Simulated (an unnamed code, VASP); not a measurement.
# CaGeH6: results and run times by method

The system is a crystal of composition CaGeH6. A relaxation of cell and atoms at the r²SCAN+rVV10 level (8 atoms, 8×8×4 k mesh) finished in 24 min in VASP, with 1 MPI rank on an AMD EPYC (Zen 4).

Starting cell: 8 atoms, space group P4/mmm, edges of 3.299, 3.299 and 5.830 Å, angles of 90°, 7.93 Å³ per atom. Relaxation of cell and atoms, computed with VASP 6.6.1. Settings: plane waves to 550 eV with PAW (Ca_sv, Ge_d, H); an 8×8×4 k mesh; no spin polarisation. r²SCAN+rVV10 took 24 min with 1 MPI rank on an AMD EPYC (Zen 4). Result: relaxed volume 8.11 Å³/atom, no gap.

The time of r²SCAN+rVV10 includes a first relaxation with PBE, which took 4.5 min.

Starting cell: 8 atoms, space group P4/mmm, edges of 3.580, 3.580 and 7.972 Å, angles of 90°, 12.77 Å³ per atom. Relaxation of cell and atoms, run with the unnamed code. Settings: plane waves to 420 eV with PAW; a 6×6×4 k mesh; no spin polarisation; PBEsol. Result: relaxed volume 7.57 Å³/atom, no gap.

Each step of the r²SCAN+rVV10 run was launched with `mpirun -np 1 vasp_std > vasp.out`.

Times are wall-clock times, each measured once on a host shared with other jobs, which makes it rough. The unnamed code was a development build of December 2026. The results hold for the settings shown, and need not be converged.
